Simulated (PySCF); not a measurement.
# BH3O at 2 levels of theory: results, times and hardware

The system is BH3O in a periodic box. A run at the G₀W₀@PBE0 level (5 atoms, 1×1×1 k mesh) finished in 10 s in PySCF, on 2 threads of an Intel Xeon at 2.7 GHz, building on an earlier run. Every run below took under a minute.

Cell: 5 atoms, edges of 11.000, 12.000 and 12.000 Å, angles of 90°. Single points, computed with PySCF 2.14.0. Settings: Gaussian basis 6-31g* (all-electron); a 1×1×1 k mesh; no spin polarisation; integrals read from an earlier run. Hardware for each run: 2 threads of an Intel Xeon at 2.7 GHz.

| Method | Gap (eV) | Correlation energy (eV/atom) | Wall time | Notes |
| --- | --- | --- | --- | --- |
| RPA@PBE | – | −2.230 | 9.5 s | 2 frozen bands; time includes a second solve with a finite-size correction |
| G₀W₀@PBE0 | 14.24 | – | 10 s | 2 frozen bands |

No cost ratio is given, because of a start from an earlier run. The 14.24 eV of G₀W₀@PBE0 is a quasiparticle gap; its starting point has 8.83 eV.

The G₀W₀@PBE0 run was launched with `OMP_NUM_THREADS=2 python -u run.py > log`.

Each time is the wall time of a single run on a host shared with other jobs, which makes it rough. Gaps lie between the cell's highest filled and lowest empty level on the k mesh. The results hold for the settings shown, and need not be converged.
